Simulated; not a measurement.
# C2H9BOSi at 8 levels of theory: results, times and hardware

C2H9BOSi (SMILES BCC(O)[SiH3]) has 14 atoms, and is taken here as neutral and with spin multiplicity 1. A run at the CCSD(T)/def2-TZVPP level (292 basis functions) needed 5.7 min, on 4 threads of an Arm Neoverse V1. Every run below took under ten minutes.

Neighbour distances include: Si–C 1.90 Å, C–O 1.43 Å, C–C 1.52 Å, B–C 1.56 Å. Single points, run with an electronic-structure code. Each run used 4 threads of an Arm Neoverse V1.

| Method | Basis | Energy (hartree) | Correlation energy (hartree) | HOMO–LUMO gap (eV) | Dipole (D) | Wall time | Notes |
| --- | --- | --- | --- | --- | --- | --- | --- |
| PBE-D4 | def2-TZVPP (292 functions) | −470.84052 | – | 3.66 | 1.22 | 3.7 s | also forces |
| r²SCAN-D4 | def2-TZVPP (292 functions) | −471.09526 | – | 4.35 | 1.25 | 7.5 s | also forces |
| PBE0-D4 | def2-TZVPP (292 functions) | −470.89446 | – | 6.13 | – | 4.5 s |  |
| ωB97M-V | def2-TZVPP (292 functions) | −471.11495 | – | 10.38 | 1.34 | 17 s | also forces |
| ωB97X-V | def2-TZVPP (292 functions) | −471.13348 | – | 10.76 | – | 12 s |  |
| B2PLYP | def2-TZVPP (292 functions) | −470.95147 | – | – | – | 8.0 s | 9 frozen orbitals |
| MP2 | def2-QZVPP (568 functions) | −470.39076 | −0.87454 | – | – | 54 s | 9 frozen orbitals |
| CCSD(T) | def2-TZVPP (292 functions) | −470.40639 | −0.90780 | – | – | 5.7 min | 9 frozen orbitals |

At the same numerical settings on the same kind of machine, r²SCAN-D4/def2-TZVPP took about 2.0 times as long as PBE-D4/def2-TZVPP, and ωB97M-V/def2-TZVPP about 4.5 times. No ratio to PBE-D4/def2-TZVPP is drawn for the other higher levels, since the runs differ in settings.

The CCSD(T)/def2-TZVPP run was launched with `dft run in.yaml --threads 4 --pin off --events-out ev --progress --plain --max-ram 10444MiB`.

Each time is the wall time of a single run on a shared host, where other jobs can slow it. The program was a development build of December 2026, and later builds may differ in speed. Unless noted, its times include a search for a lower state from other starts. Results belong to these settings; their convergence is not shown here.
